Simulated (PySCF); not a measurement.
# Timings for C10H19: KT3 and PBE0

C10H19 has 29 atoms, and is taken here with a charge of +1 and with spin multiplicity 1. An NMR calculation at the PBE0/pcSseg-1 level (265 basis functions) needed 2.5 min in PySCF, on 1 thread of an Arm Neoverse N1.

Neighbour distances: C–C 1.37 to 1.85 Å, C–H 1.09 to 1.11 Å. NMR calculations, computed with PySCF 2.14.0 (with in-house routines). Settings: pcSseg-1 (265 functions); density fitting. Each one ran with 1 thread of an Arm Neoverse N1.

| Method | Mean C shielding (ppm) | Mean H shielding (ppm) | HOMO–LUMO gap (eV) | Wall time | Notes |
| --- | --- | --- | --- | --- | --- |
| KT3 | 113.7 | 28.75 | 3.60 | 2.8 min |  |
| PBE0 | 111.9 | 28.72 | 5.44 | 2.5 min | also field gradients and fields on a grid |

No cost ratio is given, since the runs differ in settings.

Times are wall-clock times, each measured once on a host shared with other jobs, which makes it rough. The results hold for the settings shown, and need not be converged.
